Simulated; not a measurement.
# GeH4Br: results and run times by method

GeH4Br has 6 atoms, and is taken here as neutral and with spin multiplicity 2. A run at the CCSDT(Q)/cc-pVDZ level (74 basis functions) took 10 s, on one NVIDIA H100 GPU and 2 threads of an AMD EPYC 7R13 (Zen 3). Every run below took under a minute.

Neighbour distances: Ge–H 1.53 Å. No bond of normal length joins GeH4 and Br, which come within 2.39 Å. The geometry need not be a minimum. Single points, run with an electronic-structure code. Settings: cc-pVDZ (74 functions).

| Method | Energy (hartree) | Correlation energy (hartree) | Dipole (D) | Wall time | Hardware | Notes |
| --- | --- | --- | --- | --- | --- | --- |
| LDA | −4646.65645 | – | – | 2.5 s | 1 thread, AMD EPYC 7R13 (Zen 3) | unrestricted |
| PBE | −4652.72193 | – | – | 9.0 s | 1 thread, AMD EPYC 7R13 (Zen 3) | unrestricted |
| r²SCAN | −4653.40799 | – | 1.65 | 22 s | 1 thread, AMD EPYC 7R13 (Zen 3) | unrestricted; also forces |
| HF | −4650.00736 | – | – | 6.5 s | 1 thread, AMD EPYC 7R13 (Zen 3) | unrestricted |
| B3LYP | −4653.52153 | – | – | 4.8 s | 1 thread, AMD EPYC 7R13 (Zen 3) | unrestricted |
| PBE0 | −4652.87368 | – | 1.36 | 10 s | 1 thread, AMD EPYC 7R13 (Zen 3) | unrestricted; also forces |
| ωB97M-V | −4653.15844 | – | 0.98 | 26 s | 1 thread, AMD EPYC 7R13 (Zen 3) | unrestricted; also forces |
| B2PLYP | −4652.57754 | – | – | 4.7 s | 1 thread, AMD EPYC 7R13 (Zen 3) | 28 frozen orbitals; unrestricted |
| RPA@PBE | −4650.39148 | −0.42500 | – | 8.0 s | 1 thread, AMD EPYC 7R13 (Zen 3) | 28 frozen orbitals; unrestricted |
| SC-NEVPT2(3,3) | −4650.21738 | – | – | 19 s | 1 thread, AMD EPYC 7R13 (Zen 3) | frozen core; restricted open-shell |
| CCSD(T) | −4650.26342 | −0.25605 | – | 35 s | 1 thread, AMD EPYC 7R13 (Zen 3) | 28 frozen orbitals; unrestricted; also forces |
| CCSDT(Q) | −4650.26439 | −0.25702 | – | 10 s | 1 × NVIDIA H100 + 2 threads, AMD EPYC 7R13 (Zen 3) | 28 frozen orbitals; unrestricted |

No ratio to PBE is drawn for the higher levels, because of different hardware or settings or searches for a lower state. CCSDT(Q) lies 0.97 millihartree below CCSD(T). A busy host probably lengthened these runs.

The CCSDT(Q) run was launched with `dft run in.yaml --threads 2 --pin off --events-out ev --progress --plain --max-ram 16896MiB --backend cuda --devices 0, --max-vram 18GiB`.

Each time is the wall time of a single run on a shared host, where other jobs can slow it. Other jobs may have used the GPU too. The times of the program are those of a development build of December 2026. Unless noted, its times include a search for a lower state from other starts. The results hold for the settings shown, and need not be converged.
